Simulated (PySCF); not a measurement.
# What BLYP and r²SCAN cost for C2N2Tm

C2N2Tm has 5 atoms, and is taken here as neutral and with spin multiplicity 1. A run at the r²SCAN level (87 basis functions) took 15 s in PySCF, on 2 threads of an Intel Xeon at 2.5 GHz (Skylake/Cascade Lake), building on an earlier run. Every run below took under a minute.

Neighbour distances: Tm–N 2.40 Å, Tm–C 2.66 Å, C–N 1.18 Å. Single points with forces, run with PySCF 2.14.0. Settings: Tm lcecp-0-SVP with ECP59, N def2-SVP, C def2-SVP (87 functions); density fitting; 13 f electrons in the core, outside the multiplicity; started from an earlier run. Hardware for each run: 2 threads of an Intel Xeon at 2.5 GHz (Skylake/Cascade Lake).
- BLYP: 11 s; energy −217.99311 hartree, HOMO–LUMO gap 3.65 eV, dipole 0.51 D
- r²SCAN: 15 s; energy −217.95716 hartree, HOMO–LUMO gap 4.74 eV, dipole 0.66 D

No cost ratio is given, because of a start from an earlier run.

The r²SCAN run was launched with `OMP_NUM_THREADS=2 python run.py`.

Each time is the wall time of a single run on a host shared with other jobs, which makes it rough. Results belong to these settings; their convergence is not shown here.
